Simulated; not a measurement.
# What PBE and CCSD(T) cost for TiTe2

TiTe2 has 3 atoms, and is taken here with a charge of −1 and with spin multiplicity 2. A run at the CCSD(T)/def2-SVPD level (104 basis functions) finished in 37 s, on 4 threads of an Arm Neoverse V1, building on an earlier run. Every run below took under a minute.

Neighbour distances: Ti–Te 2.54 Å. Single points, computed with an electronic-structure code. Settings: unrestricted. Each one ran with 4 threads of an Arm Neoverse V1.

| Method | Basis | Energy (hartree) | Correlation energy (hartree) | Wall time | Notes |
| --- | --- | --- | --- | --- | --- |
| PBE-D4 | def2-TZVPD (166 functions) | −1385.42653 | – | 11 s | no search from other starts; core potential; started from an earlier run |
| revPBE-D4 | def2-TZVPD (166 functions) | −1385.65440 | – | 9.0 s | no search from other starts; core potential; started from an earlier run |
| r²SCAN-D4 | def2-TZVPD (166 functions) | −1385.83760 | – | 33 s | no search from other starts; core potential; started from an earlier run; also forces |
| HF | def2-TZVPD (166 functions) | −1382.57055 | – | 34 s | no search from other starts; core potential; started from an earlier run |
| B3LYP-D3(BJ)-ATM | STO-3G (72 functions) | −13939.19222 | – | 9.0 s | also forces |
| PBE0-D4 | def2-TZVPD (166 functions) | −1385.47601 | – | 16 s | no search from other starts; core potential; started from an earlier run |
| B2PLYP | def2-TZVPD (166 functions) | −1385.12468 | – | 52 s | 13 frozen orbitals; no search from other starts; core potential; started from an earlier run |
| MP2 | def2-TZVPD (166 functions) | −1383.80313 | −1.23257 | 29 s | 13 frozen orbitals; no search from other starts; core potential; started from an earlier run |
| RPA@PBE | def2-TZVPD (166 functions) | −1384.16065 | −1.67496 | 16 s | 13 frozen orbitals; no search from other starts; core potential; started from an earlier run |
| CCSD(T) | def2-SVPD (104 functions) | −1382.97992 | −0.52566 | 37 s | 13 frozen orbitals; no search from other starts; core potential; started from an earlier run |

No ratio to PBE-D4/def2-TZVPD is drawn for the higher levels, because of different settings or a start from an earlier run. ⟨S²⟩ of the unrestricted determinant reaches 1.59, against 0.75 for a pure spin state. The T1 diagnostic reaches 0.072, so coupled cluster is less dependable here than usual.

The CCSD(T)/def2-SVPD run was launched with `dft run in.yaml --threads 4 --pin off --events-out ev --progress --plain --max-ram 3916MiB`.

Each time is the wall time of a single run on a host shared with other jobs, which makes it rough. The program was a development build of December 2026, and later builds may differ in speed. Unless noted, its times include a search for a lower state from other starts. The results hold for the settings shown, and need not be converged.
